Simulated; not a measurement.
# Timings for W5H12O21: PBE, PBE0 and more

W5H12O21 has 38 atoms, and is taken here with a charge of −1 and with spin multiplicity 2. A run at the PBE0-D4/def2-TZVP level (923 basis functions) took 42 s, on one NVIDIA H100 GPU and 2 threads of an AMD EPYC 7R13 (Zen 3). Every run below took under a minute.

Neighbour distances: W–W 3.29 to 3.75 Å, W–O 1.72 to 2.49 Å, O–H 0.97 to 1.05 Å. Single points, computed with an electronic-structure code. Settings: def2-TZVP (923 functions); unrestricted; no search from other starts; density fitting; core potential. Hardware for each run: one NVIDIA H100 GPU and 2 threads of an AMD EPYC 7R13 (Zen 3).

| Method | Energy (hartree) | Wall time | Notes |
| --- | --- | --- | --- |
| PBE-D4 | −1923.11505 | 33 s | started from an earlier run |
| revPBE-D4 | −1924.41257 | 32 s | started from an earlier run |
| PBE0-D4 | −1922.65338 | 42 s |  |

No ratio to PBE-D4 is drawn for PBE0-D4, since the runs differ in settings. A busy host probably lengthened the runs of PBE-D4 and revPBE-D4.

The PBE0-D4 run was launched with `dft run in.yaml --threads 2 --pin off --events-out ev --progress --plain --max-ram 32768MiB --backend cuda --devices 0, --max-vram 18GiB`.

Each time is the wall time of a single run on a shared host, where other jobs can slow it. Other jobs may have used the GPU too. The program was a development build of December 2026, and later builds may differ in speed. Results belong to these settings; their convergence is not shown here.
